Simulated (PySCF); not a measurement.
How long does B3LYP take for C4H5N2?

C4H5N2 (SMILES c1cnc[nH+]c1) has 11 atoms, and is taken here with a charge of +1 and with spin multiplicity 1. A run at the B3LYP-D3(BJ)/def2-TZVP level (216 basis functions) needed 17 s in PySCF, on 1 thread of an Arm Neoverse N1. Every run below took under a minute.

Neighbour distances: C–N 1.31 to 1.35 Å, C–C 1.38 to 1.40 Å, N–H 1.02 Å, C–H 1.09 to 1.10 Å. Single points, run with PySCF 2.14.0 (with in-house routines). Settings: def2-TZVP (216 functions); density fitting. Hardware for each run: 1 thread of an Arm Neoverse N1.

Method            Energy (hartree)  HOMO–LUMO gap (eV)  Wall time
BP86-D3(BJ)       −264.78652        3.41                35 s
OPBE              −264.65981        3.47                33 s
r²SCAN-D3(BJ)     −264.62432        3.89                54 s
HF                −263.14527        12.44               5.5 s
B3LYP-D3(BJ)      −264.79174        5.47                17 s
CAM-B3LYP-D3(BJ)  −264.64243        8.52                21 s
PBE0-D3(BJ)       −264.46991        5.95                18 s

At the same numerical settings on the same kind of machine, PBE0-D3(BJ) took about 0.51 times as long as BP86-D3(BJ). A ratio under one can come from fewer iterations or a quieter host. No ratio to BP86-D3(BJ) is drawn for r²SCAN-D3(BJ), since the runs differ in settings.

Times are wall-clock times, each measured once on a shared host, where other jobs can slow it. Results belong to these settings; their convergence is not shown here.
